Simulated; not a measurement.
# CH3MgSSi: results and run times by method

CH3MgSSi has 7 atoms, and is taken here with a charge of +1 and with spin multiplicity 1. A run at the CCSD(T)/def2-TZVP level (155 basis functions) needed 31 s, on 2 threads of an Intel Xeon at 2.7 GHz. Every run below took under a minute.

Neighbour distances include: Si–S 2.04 Å, Mg–S 2.45 Å, Mg–Si 2.72 Å, Si–C 1.83 Å. Single points, run with an electronic-structure code. Each one ran with 2 threads of an Intel Xeon at 2.7 GHz.
- PBE0 (def2-TZVPD, 188 functions; also forces): 6.9 s; energy −927.08221 hartree, HOMO–LUMO gap 4.80 eV
- CCSD(T) (def2-TZVP, 155 functions; 12 frozen orbitals): 31 s; energy −926.21664 hartree, correlation energy −0.68806 hartree

No ratio is drawn from the two times, since the runs differ in settings.

Another geometry was used too. Neighbour distances include: Si–S 2.08 Å, Mg–S 2.43 Å, Mg–Si 2.82 Å, Si–C 1.87 Å. Single point, computed with an electronic-structure code. Settings: def2-SVP (83 functions); no search from other starts. r²SCAN-D4 took 1.5 s on 2 threads of an Intel Xeon at 2.7 GHz. Result: energy −927.03463 hartree.

The CCSD(T)/def2-TZVP run was launched with `dft run input.yaml --threads 2 --pin off --max-ram 4350MiB --events-out events.jsonl --progress --plain --runs-dir runs`.

Times are wall-clock times, each measured once on a shared host, where other jobs can slow it. The program was a development build of December 2026, and later builds may differ in speed. Unless noted, its times include a search for a lower state from other starts. The results hold for the settings shown, and need not be converged.
